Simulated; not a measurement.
# The cost of calculations on CrSi48C47

The system is a supercell of composition CrSi48C47 with a charge of −1 per cell. A run at the HSE06 level (96 atoms, 1×1×1 shifted k mesh) finished in 14 min, on 7 threads of an Arm Neoverse V2.

Cell: 96 atoms, edges of 9.234, 10.663 and 10.076 Å, angles of 90°, 10.33 Å³ per atom. Single points with forces, populations and analysis of states, run with an electronic-structure code. Settings: a 1×1×1 shifted k mesh; spin-polarised; symmetry off.

| Method | Basis | Gap (eV) | Largest force (eV/Å) | Net moment (μB) | Wall time | Hardware |
| --- | --- | --- | --- | --- | --- | --- |
| LDA | PAW, 420 eV | 0.53 | 0.325 | 3.00 | 5.3 s | 1 × NVIDIA H100 + 4 threads, AMD EPYC 7R13 (Zen 3) |
| PBE | PAW, 420 eV | 0.71 | 0.131 | 3.00 | 6.2 s | 1 × NVIDIA H100 + 4 threads, AMD EPYC 7R13 (Zen 3) |
| r²SCAN | PAW, 500 eV | 1.10 | 0.378 | 3.00 | 12 s | 1 × NVIDIA H100 + 4 threads, AMD EPYC 7R13 (Zen 3) |
| HSE06 | PAW, 420 eV | – | 0.431 | – | 14 min | 7 threads, Arm Neoverse V2 |
| PBE0 | PAW, 420 eV | – | 0.454 | – | 70 s | 1 × NVIDIA H100 + 4 threads, AMD EPYC 7R13 (Zen 3) |

No ratio to PBE is drawn for r²SCAN, HSE06 or PBE0, because of different hardware or settings or searches for a lower state. At one k point in this cell, the results of HSE06 and PBE0 may be off.

The PBE0 run was launched with `dft run in.yaml --threads 4 --pin off --max-ram 42750MiB --runs-dir r --events-out ev --progress --plain --backend cuda --devices 0, --max-vram 37GiB`.

Each time is the wall time of a single run on a host shared with other jobs, which makes it rough. Other jobs may have used the GPU too. The program was a development build of December 2026, and later builds may differ in speed. With spin, its times can include a search for a lower state. Gaps lie between the cell's highest filled and lowest empty level on the k mesh. Results belong to these settings; their convergence is not shown here.
